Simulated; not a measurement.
# Timings for C4H4GeN2O: r²SCAN, CCSD(T) and more

C4H4GeN2O (SMILES N#Cc1nc[c]([GeH3])o1) has 12 atoms, and is taken here as neutral and with spin multiplicity 1. A run at the CCSD(T)/def2-SVP level (150 basis functions) needed 2.2 min, on 2 threads of an Intel Xeon at 2.5 GHz (Skylake/Cascade Lake). Every run below took under five minutes.

Neighbour distances include: Ge–C 1.95 Å, C–O 1.37 Å, C–N 1.17 to 1.38 Å, C–C 1.39 to 1.42 Å. Single points, computed with an electronic-structure code. Each one ran with 2 threads of an Intel Xeon at 2.5 GHz (Skylake/Cascade Lake).

| Method | Basis | Energy (hartree) | Correlation energy (hartree) | Wall time | Notes |
| --- | --- | --- | --- | --- | --- |
| MP2 | def2-TZVPP (321 functions) | −2414.49115 | −1.49345 | 45 s | 16 frozen orbitals |
| CCSD(T) | def2-SVP (150 functions) | −2413.66074 | −1.31595 | 2.2 min | 16 frozen orbitals |

No cost ratio is given, since the runs differ in settings.

Another geometry was used too. Neighbour distances include: Ge–C 1.93 Å, C–O 1.35 Å, C–N 1.15 to 1.35 Å, C–C 1.37 to 1.41 Å. Single point, computed with an electronic-structure code. Settings: def2-SVP (150 functions); no search from other starts. r²SCAN-D4 took 6.0 s on 2 threads of an Intel Xeon at 2.5 GHz (Skylake/Cascade Lake). Result: energy −2415.80314 hartree, HOMO–LUMO gap 4.26 eV.

The CCSD(T)/def2-SVP run was launched with `dft run input.yaml --threads 2 --pin off --max-ram 5220MiB --events-out events.jsonl --progress --plain --runs-dir runs`.

Each time is the wall time of a single run on a host shared with other jobs, which makes it rough. The times of the program are those of a development build of December 2026. Unless noted, its times include a search for a lower state from other starts. The results hold for the settings shown, and need not be converged.
